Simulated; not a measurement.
# How long does HSE06 take for W32CSe64?

The system is a supercell of composition W32CSe64 with a charge of −1 per cell. A run at the HSE06 level (97 atoms, 1×1×1 shifted k mesh) finished in 3.8 min, on one NVIDIA H100 GPU and 4 threads of an AMD EPYC 7R13 (Zen 3), building on an earlier run. Every run below took under five minutes.

Cell: 97 atoms, edges of 13.000, 13.000 and 12.826 Å, angles of 90°, 90° and 120°, 19.35 Å³ per atom. Single points with forces, run with an electronic-structure code. Settings: spin-polarised; total moment held. Each run used one NVIDIA H100 GPU and 4 threads of an AMD EPYC 7R13 (Zen 3).
- PBE (plane waves to 420 eV with PAW (an earlier set); 2×2×2 shifted mesh; started from an earlier run; also populations, field gradients and analysis of states): 78 s; gap 0.20 eV, largest force 0.091 eV/Å, net moment 1.00 μB
- r²SCAN (plane waves to 500 eV with PAW (an earlier set); 1×1×1 shifted mesh): 13 s; gap 0.33 eV, largest force 0.403 eV/Å, net moment 1.00 μB
- HSE06 (plane waves to 420 eV with PAW (an earlier set); 1×1×1 shifted mesh; started from an earlier run; also populations, field gradients and analysis of states): 3.8 min; largest force 0.578 eV/Å

No ratio to PBE is drawn for r²SCAN or HSE06, since the runs differ in settings. At one k point in this cell, the results of HSE06 may be off.

Each time is the wall time of a single run on a shared host, where other jobs can slow it. Other jobs may have used the GPU too. The times of the program are those of a development build of December 2026. With spin, its times can include a search for a lower state. Gaps lie between the cell's highest filled and lowest empty level on the k mesh. The results hold for the settings shown, and need not be converged.
